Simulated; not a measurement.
# The cost of calculations on Co16H

The system is a supercell of composition Co16H. A run at the r²SCAN level (17 atoms, 4×4×2 k mesh) needed 44 s, on 8 threads of an AMD EPYC 9R45 (Zen 5).

Cell: 17 atoms, edges of 4.985, 4.985 and 8.065 Å, angles of 90°, 90° and 120°, 10.21 Å³ per atom. Single points with forces, computed with an electronic-structure code. Settings: spin-polarised. Hardware for each run: 8 threads of an AMD EPYC 9R45 (Zen 5).

| Method | Basis | k mesh | Gap (eV) | Largest force (eV/Å) | Net moment (μB) | Wall time |
| --- | --- | --- | --- | --- | --- | --- |
| PBE | PAW (an earlier set), 420 eV | 8×8×4 | none | 0.030 | 24.78 | 2.1 min |
| r²SCAN | PAW (an earlier set), 500 eV | 4×4×2 | none | 0.252 | 27.60 | 44 s |

No ratio is drawn from the two times, since the runs differ in settings.

The r²SCAN run was launched with `dft run input.yaml --threads 8 --pin off --max-ram 18841MiB --backend cpu --events-out ev --progress --plain --runs-dir out`.

Each time is the wall time of a single run on a host shared with other jobs, which makes it rough. The times of the program are those of a development build of December 2026. With spin, its times can include a search for a lower state. Some runs may not have reached the lowest state. Results belong to these settings; their convergence is not shown here.
